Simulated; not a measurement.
Timings for C5H6N2S: HF and r²SCAN

C5H6N2S (SMILES C=NCc1ccns1) has 14 atoms, and is taken here as neutral and with spin multiplicity 1. A run at the r²SCAN-D4/def2-SVP level (146 basis functions) took 2.0 s, on 4 threads of an Arm Neoverse V1.

Neighbour distances include: N–S 1.63 Å, C–S 1.73 Å, C–N 1.25 to 1.43 Å, C–C 1.37 to 1.49 Å. Single points, run with an electronic-structure code. Each one ran with 4 threads of an Arm Neoverse V1.

Method     Basis                     Energy (hartree)  Wall time  Notes
r²SCAN-D4  def2-SVP (146 functions)  −701.23801        2.0 s      no search from other starts
HF         STO-3G (50 functions)     −691.09701        0.20 s

No ratio is drawn from the two times, since the runs differ in settings.

The r²SCAN-D4/def2-SVP run was launched with:
    dft run input.yaml --threads 4 --pin off --max-ram 7830MiB --events-out events.jsonl --progress --plain --runs-dir runs

Each time is the wall time of a single run on a shared host, where other jobs can slow it. The times of the program are those of a development build of December 2026. Unless noted, its times include a search for a lower state from other starts. Results belong to these settings; their convergence is not shown here.
